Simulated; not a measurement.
# What r²SCAN and CCSD(T) cost for AlGeNH5OF

AlGeNH5OF (SMILES [OH][Al-]1([F])[NH2+][GeH2]1) has 10 atoms, and is taken here as neutral and with spin multiplicity 1. A run at the CCSD(T)/def2-SVP level (117 basis functions) finished in 18 s, on 2 threads of an Arm Neoverse V1. Every run below took under a minute.

Neighbour distances include: Al–Ge 2.47 Å, Ge–N 2.13 Å, Al–F 1.69 Å, Al–O 1.72 Å. Single points, computed with an electronic-structure code. Hardware for each run: 2 threads of an Arm Neoverse V1.

| Method | Basis | Energy (hartree) | Correlation energy (hartree) | Wall time | Notes |
| --- | --- | --- | --- | --- | --- |
| MP2 | def2-TZVPP (253 functions) | −2550.27785 | −1.04887 | 8.1 s | 17 frozen orbitals |
| CCSD(T) | def2-SVP (117 functions) | −2549.47585 | −0.89099 | 18 s | 17 frozen orbitals |

No cost ratio is given, since the runs differ in settings.

Another geometry was used too. Neighbour distances include: Al–Ge 2.47 Å, Ge–N 2.25 Å, Al–F 1.65 Å, Al–O 1.63 Å. Single point, computed with an electronic-structure code. Settings: def2-SVP (117 functions); no search from other starts. r²SCAN-D4 took 2.7 s on 2 threads of an Arm Neoverse V1. Result: energy −2551.75964 hartree.

The CCSD(T)/def2-SVP run was launched with `dft run input.yaml --threads 2 --pin off --max-ram 4350MiB --events-out events.jsonl --progress --plain --runs-dir runs`.

Times are wall-clock times, each measured once on a shared host, where other jobs can slow it. The times of the program are those of a development build of December 2026. Unless noted, its times include a search for a lower state from other starts. Results belong to these settings; their convergence is not shown here.
